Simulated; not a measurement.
Timings for CH6O3Si2: PBE, CCSD(T) and more

CH6O3Si2 (SMILES O[Si]1(O[SiH3])CO1) has 12 atoms, and is taken here as neutral and with spin multiplicity 1. A run at the CCSD(T)/def2-TZVPP level (292 basis functions) took 4.8 s, on one NVIDIA H100 GPU and 2 threads of an AMD EPYC 7R13 (Zen 3).

Neighbour distances include: Si–O 1.61 to 1.64 Å, Si–C 1.79 Å, C–O 1.52 Å, Si–H 1.48 to 1.49 Å. Single points, run with an electronic-structure code. Each run used one NVIDIA H100 GPU and 2 threads of an AMD EPYC 7R13 (Zen 3).

Method     Basis                       Energy (hartree)  Correlation energy (hartree)  HOMO–LUMO gap (eV)  Dipole (D)  Wall time  Notes
PBE-D4     def2-TZVPP (292 functions)  −846.05149        –                             5.12                1.21        2.8 s      also forces
r²SCAN-D4  def2-TZVPP (292 functions)  −846.46056        –                             5.84                1.27        2.7 s      also forces
B3LYP-D4   def2-TZVPP (292 functions)  −846.70185        –                             6.95                1.32        2.9 s      also forces
PBE0-D4    def2-TZVPP (292 functions)  −846.11259        –                             7.42                –           3.5 s
ωB97X-V    def2-TZVPP (292 functions)  −846.46266        –                             11.86               –           3.3 s
B2PLYP     def2-TZVPP (292 functions)  −846.22554        –                             –                   –           2.6 s      14 frozen orbitals
MP2        def2-QZVPP (548 functions)  −845.32581        −1.19476                      –                   –           3.6 s      14 frozen orbitals
CCSD(T)    def2-TZVPP (292 functions)  −845.28428        −1.18558                      –                   –           4.8 s      14 frozen orbitals

No ratio to PBE-D4/def2-TZVPP is drawn for the higher levels, because of different settings or a GPU on a shared host.

The CCSD(T)/def2-TZVPP run was launched with:
    dft run in.yaml --threads 2 --pin off --events-out ev --progress --plain --max-ram 20480MiB --backend cuda --devices 0, --max-vram 18GiB

Times are wall-clock times, each measured once on a shared host, where other jobs can slow it. Other jobs may have used the GPU too. The program was a development build of December 2026, and later builds may differ in speed. Unless noted, its times include a search for a lower state from other starts. Results belong to these settings; their convergence is not shown here.
